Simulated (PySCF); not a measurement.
# Timings for C2H7O2PSi: PBE, B3LYP and more

C2H7O2PSi (SMILES P[SiH]1OCCO1) has 13 atoms, and is taken here as neutral and with spin multiplicity 1. An NMR calculation at the B3LYP/pcSseg-1 level (151 basis functions) needed 13 s in PySCF, on 1 thread of an Arm Neoverse V1. Every run below took under a minute.

Neighbour distances include: Si–P 2.25 Å, Si–O 1.68 Å, C–O 1.42 Å, C–C 1.53 Å. NMR calculations, run with PySCF 2.14.0 (with in-house routines). Settings: pcSseg-1 (151 functions); density fitting.

| Method | Mean C shielding (ppm) | Mean H shielding (ppm) | HOMO–LUMO gap (eV) | Wall time | Hardware |
| --- | --- | --- | --- | --- | --- |
| LDA | 109.7 | 26.99 | 5.51 | 18 s | 1 thread, Arm Neoverse V1 |
| PBE | 110.3 | 27.49 | 5.61 | 21 s | 1 thread, Arm Neoverse V1 |
| B3LYP | 110.9 | 27.84 | 7.34 | 13 s | 1 thread, Arm Neoverse V1 |
| PBE0 | 117.6 | 27.70 | 7.74 | 14 s | 1 thread, Arm Neoverse V2 |

With matching settings and hardware, B3LYP took about 0.61 times as long as PBE. A ratio under one can come from fewer iterations or a quieter host. No ratio to PBE is drawn for PBE0, since the runs differ in hardware.

Each time is the wall time of a single run on a shared host, where other jobs can slow it. Results belong to these settings; their convergence is not shown here.
